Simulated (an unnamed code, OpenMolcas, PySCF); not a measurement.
# How long does CCSDT(Q) take for SiS?

SiS has 2 atoms, and is taken here as neutral and with spin multiplicity 3, which need not be its ground state. A run at the CCSDT(Q)/cc-pVTZ level (68 basis functions) needed 2.9 min in the unnamed code, on 1 thread of an AMD EPYC.

Neighbour distances: Si–S 1.93 Å. Single points, computed with the unnamed code.

| Method | Basis | Energy (hartree) | Correlation energy (hartree) | Dipole (D) | Wall time | Hardware | Notes |
| --- | --- | --- | --- | --- | --- | --- | --- |
| BLYP | cc-pVTZ (68 functions) | −687.60724 | – | – | 7.5 s | 1 thread, AMD EPYC | unrestricted |
| PBE | cc-pVTZ (68 functions) | −687.28742 | – | – | 7.5 s | 1 thread, AMD EPYC | unrestricted |
| r²SCAN | cc-pVTZ (68 functions) | −687.55019 | – | 1.81 | 17 s | 1 thread, AMD EPYC | unrestricted; also forces |
| HF | cc-pVTZ (68 functions) | −686.41096 | – | – | 8.0 s | 1 thread, AMD EPYC | unrestricted |
| B3LYP | cc-pVTZ (68 functions) | −687.63551 | – | – | 8.0 s | 1 thread, AMD EPYC | unrestricted |
| HSE06 | 6-31G (26 functions) | −687.21701 | – | – | 2.6 s | 1 thread, Arm Neoverse V1 | unrestricted |
| ωB97M-V | cc-pVTZ (68 functions) | −687.55773 | – | 1.90 | 15 s | 1 thread, AMD EPYC | unrestricted; also forces |
| PBE-QIDH | cc-pVTZ (68 functions) | −687.16438 | – | – | 5.5 s | 1 thread, AMD EPYC | 10 frozen orbitals; unrestricted |
| MP2 | 6-31++G** (46 functions) | −686.52027 | −0.17436 | – | 1.9 s | 1 thread, AMD EPYC 7B13 (Zen 3) | no frozen orbitals; unrestricted |
| RPA@PBE | cc-pVTZ (68 functions) | −686.81211 | −0.43194 | – | 14 s | 1 thread, AMD EPYC | 10 frozen orbitals; unrestricted |
| MRCISD+Q(6,4) | STO-3G (18 functions) | −678.70742 | – | – | 0.93 s | 1 thread, Arm Neoverse V1 | frozen core; restricted open-shell |
| CCSD(T) | cc-pVTZ (68 functions) | −686.67969 | −0.27497 | – | 29 s | 1 thread, AMD EPYC | 10 frozen orbitals; unrestricted |
| CCSD(T) | def2-QZVPP (140 functions) | −686.71045 | −0.29571 | – | 45 s | 4 threads, Arm Neoverse V1 | 10 frozen orbitals; unrestricted |
| CCSDT | cc-pVDZ (36 functions) | −686.59044 | −0.21471 | – | 45 s | 1 thread, AMD EPYC | 10 frozen orbitals; unrestricted; also forces |
| CCSDT(Q) | cc-pVTZ (68 functions) | −686.68242 | −0.27770 | – | 2.9 min | 1 thread, AMD EPYC | 10 frozen orbitals; unrestricted |
| CCSDTQ | 6-31G (26 functions) | −686.38129 | −0.09988 | – | 45 s | 1 thread, Arm Neoverse V1 | 10 frozen orbitals; unrestricted |
| full CI | 6-31G (26 functions) | −686.38129 | – | – | 1.7 min | 1 thread, Arm Neoverse V1 | 10 frozen orbitals; restricted open-shell |

No ratio to PBE/cc-pVTZ is drawn for the higher levels, because of different hardware or settings or searches for a lower state. Some correlated runs don't start from the lowest Hartree–Fock determinant. ⟨S²⟩ of the unrestricted determinant reaches 2.18, against 2.00 for a pure spin state. CCSDT(Q)/cc-pVTZ lies 2.73 millihartree below CCSD(T)/cc-pVTZ. The T1 diagnostic reaches 0.048, so coupled cluster is less dependable here than usual.

Neighbour distances: Si–S 1.93 Å. Single points, run with PySCF 2.14.0. Settings: STO-3G (18 functions); unrestricted. Each run used 1 thread of an Arm Neoverse V2.

| Method | Energy (hartree) | Correlation energy (hartree) | Dipole (D) | Notes |
| --- | --- | --- | --- | --- |
| r²SCAN | −679.70778 | – | 1.76 |  |
| PBE0 | −679.49786 | – | 1.79 |  |
| B2PLYP | −679.45336 | – | – | 10 frozen orbitals |
| MP2 | −678.66833 | −0.03578 | – | 10 frozen orbitals |
| CISD | −678.69730 | −0.06475 | – | 10 frozen orbitals |
| CCSD(T) | −678.70159 | −0.06904 | – | 10 frozen orbitals |
| CCSDT | −678.70322 | −0.07067 | – | 10 frozen orbitals |

No ratio to r²SCAN is drawn for the higher levels, because of a very short run. ⟨S²⟩ of the unrestricted determinant reaches 2.49, against 2.00 for a pure spin state. CCSDT lies 1.63 millihartree below CCSD(T). The T1 diagnostic reaches 0.088, so coupled cluster is less dependable here than usual.

The geometry is the same as just above. Single points, run with OpenMolcas 26.06. Settings: STO-3G (18 functions); unrestricted. Hardware for each run: 1 thread of an Arm Neoverse V2.

| Method | Energy (hartree) | Dipole (D) |
| --- | --- | --- |
| PBE | −679.40173 | 3.55 |
| r²SCAN | −679.70782 | 1.76 |
| HF | −678.65951 | 0.19 |
| B3LYP | −679.74139 | 1.62 |

The CCSDT(Q)/cc-pVTZ run was launched with `dft run in.yaml --threads 1 --pin off --events-out ev --progress --plain --max-ram 2393MiB`.

Times are wall-clock times, each measured once on a shared host, where other jobs can slow it. The unnamed code was a development build of December 2026, and later builds may differ in speed. Unless noted, its times include a search for a lower state from other starts. Results belong to these settings; their convergence is not shown here.
